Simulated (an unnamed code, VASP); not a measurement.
# RuAl2: PBEsol and r²SCAN

The system is a crystal of composition RuAl2. A relaxation of cell and atoms at the r²SCAN level (6 atoms, 4×4×4 k mesh) needed 53 s in the unnamed code, on 1 thread of an Arm Neoverse V1.

Starting cell: 6 atoms, space group Pn-3m, edges of 4.443 Å, angles of 90°, 14.62 Å³ per atom. Relaxation of cell and atoms, run with the unnamed code. Settings: plane waves to 500 eV with PAW; a 4×4×4 k mesh; no spin polarisation. r²SCAN took 53 s on 1 thread of an Arm Neoverse V1. Result: relaxed volume 25.17 Å³/atom, no gap.

Another cell: 6 atoms, space group Pn-3m, edges of 5.300 Å, angles of 90°, 24.82 Å³ per atom. Single point, computed with VASP 6.6.1. Settings: plane waves to 520 eV with PAW (Al, Ru_pv); a 6×6×6 k mesh; no spin polarisation; PBEsol. Result: no gap, pressure 0.0 GPa.

The r²SCAN run was launched with `dft run input.yaml --threads 1 --pin off --max-ram 3072MiB --backend cpu --events-out ev --progress --plain --runs-dir out`.

Each time is the wall time of a single run on a shared host, where other jobs can slow it. The unnamed code was a development build of December 2026, and later builds may differ in speed. The results hold for the settings shown, and need not be converged.
